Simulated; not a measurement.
# Timings for SiSO2: r²SCAN and PBE0

SiSO2 (SMILES O=[Si]1OS1) has 4 atoms, and is taken here as neutral and with spin multiplicity 3, which need not be its ground state. A run at the PBE0/def2-TZVPD level (169 basis functions) took 28 s, on 1 thread of an AMD EPYC (Zen 3). Every run below took under a minute.

Neighbour distances: Si–S 2.05 Å, S–O 1.88 Å, Si–O 1.52 to 1.64 Å. Single point, computed with an electronic-structure code. Settings: def2-TZVPD (169 functions); unrestricted. PBE0 took 28 s on 1 thread of an AMD EPYC (Zen 3). Result: energy −837.73773 hartree.

Another geometry was used too. Neighbour distances: Si–S 2.09 Å, S–O 1.85 Å, Si–O 1.50 to 1.60 Å. Single point, run with an electronic-structure code. Settings: def2-SVP (64 functions); unrestricted; no search from other starts. r²SCAN-D4 took 7.5 s on 1 thread of an AMD EPYC (Zen 3). Result: energy −837.58779 hartree.

The PBE0/def2-TZVPD run was launched with `dft run input.yaml --threads 1 --pin off --max-ram 2610MiB --events-out events.jsonl --progress --plain --runs-dir runs`.

Each time is the wall time of a single run on a host shared with other jobs, which makes it rough. The times of the program are those of a development build of December 2026. Unless noted, its times include a search for a lower state from other starts. The results hold for the settings shown, and need not be converged.
